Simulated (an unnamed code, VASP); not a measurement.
# Timings for ScBi: PBE and HSE06

The system is a crystal of composition ScBi. A run at the HSE06 level (2 atoms, 3×3×2 k mesh) took 5.2 min in VASP, with 1 MPI rank on an Intel Xeon Platinum 8375C (Ice Lake).

Starting cell: 2 atoms, space group P4/mmm, edges of 3.580, 3.580 and 4.032 Å, angles of 90°, 25.84 Å³ per atom. Relaxation of cell and atoms, run with the unnamed code. Settings: plane waves to 420 eV with PAW; a 16×16×14 k mesh; no spin polarisation; PBE. Result: relaxed volume 25.73 Å³/atom, no gap.

Another cell: 2 atoms, space group P4/mmm, edges of 4.309, 4.309 and 5.351 Å, angles of 90°, 49.68 Å³ per atom. Single point with forces and stress, run with VASP 6.6.1. Settings: plane waves to 400 eV with PAW (Bi_d, Sc_sv); a 3×3×2 k mesh; no spin polarisation. HSE06 took 5.2 min with 1 MPI rank on an Intel Xeon Platinum 8375C (Ice Lake). Result: no gap, pressure −11.0 GPa.

The time of HSE06 includes a first step with PBE, which took 10 s.

Each step of the HSE06 run was launched with `mpirun -np 1 vasp_std > vasp.out`.

Times are wall-clock times, each measured once on a shared host, where other jobs can slow it. The unnamed code was a development build of December 2026. The 3×3×2 mesh is coarse, and a denser one would cost more. The results hold for the settings shown, and need not be converged.
